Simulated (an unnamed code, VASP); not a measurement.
# Timings for PdB3: r²SCAN

The system is a crystal of composition PdB3. A run at the r²SCAN level (4 atoms, 12×12×8 k mesh) finished in 12 s in the unnamed code, on 1 thread of an Arm Neoverse V2.

Starting cell: 8 atoms, space group Pmn2_1, edges of 2.920, 4.899 and 4.888 Å, angles of 90°, 8.74 Å³ per atom. Relaxation of cell and atoms, run with VASP 6.6.1. Settings: plane waves to 600 eV with PAW (B, Pd); a 10×6×6 k mesh; no spin polarisation; PBE. Result: relaxed volume 8.71 Å³/atom, no gap.

Another cell: 4 atoms, space group P-6m2, edges of 2.898, 2.898 and 4.805 Å, angles of 90°, 90° and 120°, 8.74 Å³ per atom. Single point with forces and stress, run with the unnamed code. Settings: plane waves to 500 eV with PAW; a 12×12×8 k mesh; no spin polarisation. r²SCAN took 12 s on 1 thread of an Arm Neoverse V2. Result: no gap, pressure −1.8 GPa, largest force 0.123 eV/Å.

The r²SCAN run was launched with `dft run input.yaml --threads 1 --pin off --max-ram 2560MiB --backend cpu --events-out ev --progress --plain --runs-dir out`.

Each time is the wall time of a single run on a host shared with other jobs, which makes it rough. The unnamed code was a development build of December 2026, and later builds may differ in speed. The results hold for the settings shown, and need not be converged.
